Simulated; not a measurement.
CH4OSiTe: results and run times by method

CH4OSiTe (SMILES C[Te][SiH]=O) has 8 atoms, and is taken here as neutral and with spin multiplicity 1. A run at the r²SCAN-D4/def2-SVP level (92 basis functions) needed 1.2 s, on 1 thread of an Intel Xeon 6975P-C (Granite Rapids). Every run below took under ten seconds.

Neighbour distances include: Si–Te 2.50 Å, C–Te 2.16 Å, Si–O 1.51 Å, Si–H 1.46 Å. Single points, run with an electronic-structure code. Hardware for each run: 1 thread of an Intel Xeon 6975P-C (Granite Rapids).

Method     Basis                    Energy (hartree)  Wall time  Notes
r²SCAN-D4  def2-SVP (92 functions)  −673.08012        1.2 s      no search from other starts; core potential
HF         STO-3G (50 functions)    −6946.26644       0.44 s

No ratio is drawn from the two times, since the runs differ in settings.

The r²SCAN-D4/def2-SVP run was launched with:
    dft run input.yaml --threads 1 --pin off --max-ram 2610MiB --events-out events.jsonl --progress --plain --runs-dir runs

Times are wall-clock times, each measured once on a shared host, where other jobs can slow it. The program was a development build of December 2026, and later builds may differ in speed. Unless noted, its times include a search for a lower state from other starts. The results hold for the settings shown, and need not be converged.
